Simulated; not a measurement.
# The cost of calculations on Rh2CuGa

The system is a crystal of composition Rh2CuGa. A relaxation of cell and atoms at the r²SCAN level (4 atoms, 14×14×14 k mesh) needed 3.1 min, on 1 thread of an Arm Neoverse V1. Every run below took under five minutes.

Starting cell: 4 atoms, space group Fm-3m, edges of 4.242 Å, angles of 60°, 13.50 Å³ per atom. Relaxation of cell and atoms, run with an electronic-structure code. Settings: plane waves to 500 eV with PAW; a 14×14×14 k mesh; no spin polarisation. r²SCAN took 3.1 min on 1 thread of an Arm Neoverse V1. Result: relaxed volume 13.07 Å³/atom, no gap.

Starting cell: 4 atoms, space group Fm-3m, edges of 4.201 Å, angles of 60°, 13.11 Å³ per atom. Relaxation of cell and atoms, run with an electronic-structure code. Settings: plane waves to 420 eV with PAW; a 6×6×6 k mesh; no spin polarisation. PBE took 10 s on 1 thread of an Arm Neoverse V1. Result: relaxed volume 13.50 Å³/atom, no gap.

The r²SCAN run was launched with `dft run input.yaml --threads 1 --pin off --max-ram 2560MiB --backend cpu --events-out ev --progress --plain --runs-dir out`.

Times are wall-clock times, each measured once on a host shared with other jobs, which makes it rough. The program was a development build of December 2026, and later builds may differ in speed. The results hold for the settings shown, and need not be converged.
